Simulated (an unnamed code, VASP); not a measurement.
What PBE and HSE06 cost for Zn2Se2

The system is a slab of composition Zn2Se2. A run at the HSE06-D3(BJ) level (4 atoms, 6×6×1 k mesh) needed 1.7 h in VASP, with 1 MPI rank on an Intel Xeon.

Cell: 4 atoms, edges of 4.027, 4.027 and 30.000 Å, angles of 90°. Single points with forces and stress, run with VASP 6.6.1. Settings: no spin polarisation.

Method        Basis                 k mesh  Gap (eV)  Largest force (eV/Å)  Wall time  Hardware                      Notes
PBE-D3(BJ)    PAW (Se, Zn), 400 eV  6×6×1   2.32      0.045                 2.2 min    1 MPI rank, Intel Xeon        also fields on a grid
r²SCAN        PAW (Se, Zn), 440 eV  8×8×1   2.81      0.253                 11 min     1 MPI rank, AMD EPYC (Zen 5)
HSE06-D3(BJ)  PAW (Se, Zn), 400 eV  6×6×1   3.47      0.288                 1.7 h      1 MPI rank, Intel Xeon        also fields on a grid

No ratio to PBE-D3(BJ) is drawn for r²SCAN or HSE06-D3(BJ), since the runs differ in hardware or settings. From PBE-D3(BJ) to HSE06-D3(BJ) the gap goes from 2.32 to 3.47 eV. The times of r²SCAN and HSE06-D3(BJ) include a first step with PBE, which took 2.0 min and 90 s.

The cell is the same as above. Single points with forces, stress, bands on a path and populations, run with the unnamed code. Settings: no spin polarisation.

Method        Basis        k mesh  Gap (eV)  Largest force (eV/Å)  Hardware                                              Notes
PBE-D3(BJ)    PAW, 420 eV  8×8×1   2.33      0.002                 2 threads, Arm Neoverse V2                            also DOS and Bader charges
r²SCAN        PAW, 500 eV  8×8×1   2.82      0.284                 2 threads, Arm Neoverse V2                            also fields on a grid
HSE06-D3(BJ)  PAW, 420 eV  6×6×1   3.48      0.299                 2 threads, Intel Xeon Platinum 8259CL (Cascade Lake)

No ratio to PBE-D3(BJ) is drawn for r²SCAN or HSE06-D3(BJ), since the runs differ in hardware or settings.

Each step of the HSE06-D3(BJ) (VASP) run was launched with:
    mpirun -np 1 vasp_std > vasp.out

Times are wall-clock times, each measured once on a host shared with other jobs, which makes it rough. Gaps lie between the cell's highest filled and lowest empty level on the k mesh. Results belong to these settings; their convergence is not shown here.
